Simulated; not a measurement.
# How long does PBE0 take for CH3GeSe?

CH3GeSe (SMILES [CH3][Ge]#[Se+]) has 6 atoms, and is taken here with a charge of +1 and with spin multiplicity 3, which need not be its ground state. A run at the PBE0/def2-TZVPD level (175 basis functions) took 70 s, on 2 threads of an Arm Neoverse V2. Every run below took under five minutes.

Neighbour distances: Ge–Se 2.08 Å, Ge–C 1.91 Å, C–H 1.10 Å. Single point, run with an electronic-structure code. Settings: def2-TZVPD (175 functions); unrestricted. PBE0 took 70 s on 2 threads of an Arm Neoverse V2. Result: energy −4517.50677 hartree.

Another geometry was used too. Neighbour distances: Ge–Se 2.14 Å, Ge–C 2.01 Å, C–H 1.09 to 1.10 Å. Single point, run with an electronic-structure code. Settings: def2-SVP (93 functions); unrestricted; no search from other starts. r²SCAN-D4 took 4.8 s on 2 threads of an Arm Neoverse V2. Result: energy −4517.46967 hartree.

The PBE0/def2-TZVPD run was launched with `dft run input.yaml --threads 2 --pin off --max-ram 4350MiB --events-out events.jsonl --progress --plain --runs-dir runs`.

Times are wall-clock times, each measured once on a shared host, where other jobs can slow it. The times of the program are those of a development build of December 2026. Unless noted, its times include a search for a lower state from other starts. The results hold for the settings shown, and need not be converged.
